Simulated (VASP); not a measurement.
# PuGe at 2 levels of theory: results, times and hardware

The system is a crystal of composition PuGe. A run at the r²SCAN level (2 atoms, 10×10×10 k mesh) finished in 9.2 min in VASP, with 1 MPI rank on an Intel Xeon Platinum 8488C (Sapphire Rapids). Every run below took under ten minutes.

Cell: 2 atoms, space group Fm-3m, edges of 4.188 Å, angles of 60°, 25.98 Å³ per atom. Single point with populations, run with VASP 6.6.1. Settings: plane waves to 800 eV with PAW (Ge_d, Pu); a 10×10×10 k mesh; spin-polarised. r²SCAN took 9.2 min with 1 MPI rank on an Intel Xeon Platinum 8488C (Sapphire Rapids). Result: no gap, pressure 0.0 GPa, net moment 4.99 μB.

The time of r²SCAN includes a first step with PBE, which took 2.2 min.

Another cell: 2 atoms, space group Fm-3m, edges of 4.182 Å, angles of 60°, 25.86 Å³ per atom. Single point with populations, run with VASP 6.6.1. Settings: plane waves to 500 eV with PAW (Ge_d, Pu); a 6×6×6 k mesh; spin-polarised. PBE took 36 s with 1 MPI rank on an AMD EPYC 9R14 (Zen 4). Result: no gap, pressure −0.8 GPa, net moment 5.00 μB.

Each step of the r²SCAN run was launched with `mpirun -np 1 vasp_std > vasp.out`.

Times are wall-clock times, each measured once on a shared host, where other jobs can slow it. Some runs may not have reached the lowest state. The results hold for the settings shown, and need not be converged.
